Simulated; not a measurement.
# MoS4 at 4 levels of theory: results, times and hardware

MoS4 has 5 atoms, and is taken here with a charge of −1 and with spin multiplicity 2. A run at the CCSD(T)/def2-SVPD level (142 basis functions) took 1.8 min, on 4 threads of an Arm Neoverse V2, building on an earlier run. Every run below took under five minutes.

Neighbour distances: Mo–S 2.21 Å. Single points, computed with an electronic-structure code. Settings: unrestricted; no search from other starts; core potential; started from an earlier run. Hardware for each run: 4 threads of an Arm Neoverse V2.

| Method | Basis | Energy (hartree) | Correlation energy (hartree) | Wall time | Notes |
| --- | --- | --- | --- | --- | --- |
| PBE-D4 | def2-TZVPD (224 functions) | −1660.68288 | – | 20 s |  |
| r²SCAN-D4 | def2-TZVPD (224 functions) | −1661.24033 | – | 53 s |  |
| PBE0-D4 | def2-TZVPD (224 functions) | −1660.72078 | – | 50 s |  |
| CCSD(T) | def2-SVPD (142 functions) | −1658.34722 | −1.03028 | 1.8 min | 20 frozen orbitals |

No ratio to PBE-D4/def2-TZVPD is drawn for r²SCAN-D4/def2-TZVPD, PBE0-D4/def2-TZVPD or CCSD(T)/def2-SVPD, because of different settings or a start from an earlier run. ⟨S²⟩ of the unrestricted determinant reaches 1.97, against 0.75 for a pure spin state. The T1 diagnostic reaches 0.071, so coupled cluster is less dependable here than usual.

The CCSD(T)/def2-SVPD run was launched with `dft run in.yaml --threads 4 --pin off --events-out ev --progress --plain --max-ram 3916MiB`.

Times are wall-clock times, each measured once on a host shared with other jobs, which makes it rough. The times of the program are those of a development build of December 2026. The results hold for the settings shown, and need not be converged.
